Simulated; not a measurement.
CHBNSe at 2 levels of theory: results, times and hardware

CHBNSe (SMILES [N]1[BH-]2[Se+]=C12) has 5 atoms, and is taken here as neutral and with spin multiplicity 2. A run at the r²SCAN-D4/def2-SVP level (79 basis functions) took 6.9 s, on 1 thread of an Intel Xeon at 2.5 GHz (Skylake/Cascade Lake).

Neighbour distances include: C–Se 2.05 Å, B–Se 1.92 Å, C–N 1.24 Å, B–N 1.46 Å. Single points, computed with an electronic-structure code. Settings: unrestricted. Hardware for each run: 1 thread of an Intel Xeon at 2.5 GHz (Skylake/Cascade Lake).

Method     Basis                    Energy (hartree)  Wall time  Notes
r²SCAN-D4  def2-SVP (79 functions)  −2519.32286       6.9 s      no search from other starts
HF         STO-3G (34 functions)    −2489.55454       2.9 s

No cost ratio is given, since the runs differ in settings.

The r²SCAN-D4/def2-SVP run was launched with:
    dft run input.yaml --threads 1 --pin off --max-ram 2610MiB --events-out events.jsonl --progress --plain --runs-dir runs

Times are wall-clock times, each measured once on a shared host, where other jobs can slow it. The program was a development build of December 2026, and later builds may differ in speed. Unless noted, its times include a search for a lower state from other starts. Results belong to these settings; their convergence is not shown here.
